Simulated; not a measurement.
# What PBE and CCSD(T) cost for CH7BN

CH7BN has 10 atoms, and is taken here with a charge of +1 and with spin multiplicity 1. A run at the CCSD(T)/def2-TZVPP level (191 basis functions) needed 27 s, on 2 threads of an Arm Neoverse V2. Every run below took under a minute.

Neighbour distances: B–N 1.35 Å, B–C 1.52 Å, N–H 1.01 Å, C–H 1.09 to 1.10 Å. No bond of normal length joins CH5BN, H and H, which come within 0.78 Å. Single points, computed with an electronic-structure code. Settings: def2-TZVPP (191 functions). Hardware for each run: 2 threads of an Arm Neoverse V2.

| Method | Energy (hartree) | Correlation energy (hartree) | HOMO–LUMO gap (eV) | Wall time | Notes |
| --- | --- | --- | --- | --- | --- |
| PBE-D4 | −121.52085 | – | – | 1.4 s |  |
| r²SCAN-D4 | −121.61596 | – | – | 2.5 s |  |
| B3LYP-D4 | −121.71113 | – | – | 1.9 s |  |
| PBE0-D4 | −121.53954 | – | 8.42 | 1.8 s |  |
| ωB97M-V | −121.61759 | – | – | 5.5 s |  |
| CCSD(T) | −121.41965 | −0.55366 | – | 27 s | 3 frozen orbitals |

On like hardware and at like settings, r²SCAN-D4 took about 1.8 times as long as PBE-D4, ωB97M-V about 4.1 times and CCSD(T) about 20 times.

The CCSD(T) run was launched with `dft run in.yaml --threads 2 --pin off --events-out ev --progress --plain --max-ram 4352MiB`.

Each time is the wall time of a single run on a host shared with other jobs, which makes it rough. The times of the program are those of a development build of December 2026. Unless noted, its times include a search for a lower state from other starts. Results belong to these settings; their convergence is not shown here.
